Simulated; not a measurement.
# What PBE0 and CCSD(T) cost for BSbH2

BSbH2 has 4 atoms, and is taken here as neutral and with spin multiplicity 1. A run at the CCSD(T)/def2-TZVPP level (109 basis functions) finished in 9.3 s, on 1 thread of an Arm Neoverse V1.

Neighbour distances: B–Sb 2.00 Å, Sb–H 1.98 Å, B–H 1.20 to 1.33 Å. Single points, run with an electronic-structure code. Settings: core potential. Each one ran with 1 thread of an Arm Neoverse V1.
- PBE0 (def2-TZVPD, 111 functions; also forces): 2.9 s; energy −266.21540 hartree, HOMO–LUMO gap 3.60 eV, dipole 0.77 D
- CCSD(T) (def2-TZVPP, 109 functions; 5 frozen orbitals): 9.3 s; energy −265.52175 hartree, correlation energy −0.47371 hartree

No ratio is drawn from the two times, since the runs differ in settings.

The CCSD(T)/def2-TZVPP run was launched with `dft run input.yaml --threads 1 --pin off --max-ram 2610MiB --events-out events.jsonl --progress --plain --runs-dir runs`.

Each time is the wall time of a single run on a shared host, where other jobs can slow it. The program was a development build of December 2026, and later builds may differ in speed. Unless noted, its times include a search for a lower state from other starts. The results hold for the settings shown, and need not be converged.
